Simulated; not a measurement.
# How long does CCSD(T) take for C2FMg?

C2FMg has 4 atoms, and is taken here with a charge of +1 and with spin multiplicity 1. A run at the CCSD(T)/def2-TZVPP level (125 basis functions) needed 21 s, on 1 thread of an AMD EPYC (Zen 3). Every run below took under a minute.

Neighbour distances: Mg–C 1.93 Å, C–F 1.26 Å, C–C 1.22 Å. Single points, run with an electronic-structure code. Hardware for each run: 1 thread of an AMD EPYC (Zen 3).

| Method | Basis | Energy (hartree) | Correlation energy (hartree) | HOMO–LUMO gap (eV) | Wall time | Notes |
| --- | --- | --- | --- | --- | --- | --- |
| PBE0 | def2-TZVPD (149 functions) | −375.52479 | – | 3.18 | 11 s | also forces |
| CCSD(T) | def2-TZVPP (125 functions) | −375.24681 | −0.75109 | – | 21 s | 4 frozen orbitals |

No ratio is drawn from the two times, since the runs differ in settings.

Another geometry was used too. Neighbour distances: Mg–C 1.97 Å, C–F 1.25 Å, C–C 1.22 Å. Single point, computed with an electronic-structure code. Settings: def2-SVP (60 functions); no search from other starts. r²SCAN-D4 took 2.7 s on 1 thread of an AMD EPYC (Zen 3). Result: energy −375.42239 hartree.

The CCSD(T)/def2-TZVPP run was launched with `dft run input.yaml --threads 1 --pin off --max-ram 2610MiB --events-out events.jsonl --progress --plain --runs-dir runs`.

Each time is the wall time of a single run on a host shared with other jobs, which makes it rough. The times of the program are those of a development build of December 2026. Unless noted, its times include a search for a lower state from other starts. Results belong to these settings; their convergence is not shown here.
